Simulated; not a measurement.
# The cost of calculations on Si8H6

Si8H6 has 14 atoms, and is taken here as neutral and with spin multiplicity 1. A run at the CCSD(T)/def2-SVP level (174 basis functions) needed 45 s, on 4 threads of an Arm Neoverse V1, building on an earlier run. Every run below took under a minute.

Neighbour distances: Si–Si 2.18 to 2.62 Å, Si–H 1.50 to 1.54 Å. Single points, computed with an electronic-structure code. Settings: no search from other starts; started from an earlier run. Each one ran with 4 threads of an Arm Neoverse V1.

| Method | Basis | Energy (hartree) | Correlation energy (hartree) | HOMO–LUMO gap (eV) | Dipole (D) | Wall time | Notes |
| --- | --- | --- | --- | --- | --- | --- | --- |
| PBE-D4 | def2-TZVP (332 functions) | −2318.39309 | – | 1.07 | 2.38 | 9.5 s | also forces |
| r²SCAN-D4 | def2-TZVP (332 functions) | −2319.32573 | – | 1.19 | – | 16 s |  |
| CAM-B3LYP-D4 | def2-TZVP (332 functions) | −2319.52662 | – | 4.10 | – | 22 s |  |
| PBE0-D4 | def2-TZVP (332 functions) | −2318.58664 | – | 2.28 | – | 22 s |  |
| ωB97X-V | def2-TZVP (332 functions) | −2319.11121 | – | 5.70 | – | 35 s |  |
| CCSD(T) | def2-SVP (174 functions) | −2314.93105 | −0.89769 | – | – | 45 s | 40 frozen orbitals |

No ratio to PBE-D4/def2-TZVP is drawn for the higher levels, since the runs differ in settings.

The CCSD(T)/def2-SVP run was launched with `dft run in.yaml --threads 4 --pin off --events-out ev --progress --plain --max-ram 8704MiB`.

Each time is the wall time of a single run on a shared host, where other jobs can slow it. The times of the program are those of a development build of December 2026. Results belong to these settings; their convergence is not shown here.
